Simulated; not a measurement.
# The cost of calculations on C5H7FN2S

C5H7FN2S (SMILES CC(C)c1snnc1F) has 16 atoms, and is taken here as neutral and with spin multiplicity 1. A run at the r²SCAN-D4/def2-SVP level (165 basis functions) needed 3.3 s, on 4 threads of an Arm Neoverse V1.

Neighbour distances include: N–S 1.66 Å, C–S 1.71 Å, C–F 1.33 Å, N–N 1.26 Å. Single points, computed with an electronic-structure code. Each run used 4 threads of an Arm Neoverse V1.

| Method | Basis | Energy (hartree) | Wall time | Notes |
| --- | --- | --- | --- | --- |
| r²SCAN-D4 | def2-SVP (165 functions) | −801.57412 | 3.3 s | no search from other starts |
| HF | STO-3G (56 functions) | −789.76672 | 0.32 s |  |

No cost ratio is given, since the runs differ in settings.

The r²SCAN-D4/def2-SVP run was launched with `dft run input.yaml --threads 4 --pin off --max-ram 7830MiB --events-out events.jsonl --progress --plain --runs-dir runs`.

Times are wall-clock times, each measured once on a shared host, where other jobs can slow it. The program was a development build of December 2026, and later builds may differ in speed. Unless noted, its times include a search for a lower state from other starts. The results hold for the settings shown, and need not be converged.
